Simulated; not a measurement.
# What B97M-V and PBE0 cost for CH4AlFO2

CH4AlFO2 has 9 atoms, and is taken here with a charge of +1 and with spin multiplicity 2. A run at the PBE0-D4/aug-pcseg-2 level (326 basis functions) took 23 s, on 2 threads of an Arm Neoverse V2. Every run below took under a minute.

Neighbour distances include: Al–F 1.66 Å, Al–O 1.92 Å, Al–C 1.95 Å, C–O 1.36 to 1.61 Å. Single point, computed with an electronic-structure code. Settings: 6-31G (57 functions); unrestricted. B97M-V took 7.5 s on 2 threads of an Arm Neoverse V2. Result: energy −532.65426 hartree.

Another geometry was used too. Neighbour distances include: Al–F 1.73 Å, Al–O 1.91 Å, Al–C 2.08 Å, C–O 1.00 Å. The geometry need not be a minimum. Single point with forces, run with an electronic-structure code. Settings: aug-pcseg-2 (326 functions); unrestricted. PBE0-D4 took 23 s on 2 threads of an Arm Neoverse V2. Result: energy −532.42095 hartree.

The PBE0-D4/aug-pcseg-2 run was launched with `dft run in.yaml --threads 2 --pin off --events-out ev --progress --plain --max-ram 4352MiB`.

Times are wall-clock times, each measured once on a host shared with other jobs, which makes it rough. The program was a development build of December 2026, and later builds may differ in speed. Unless noted, its times include a search for a lower state from other starts. Results belong to these settings; their convergence is not shown here.
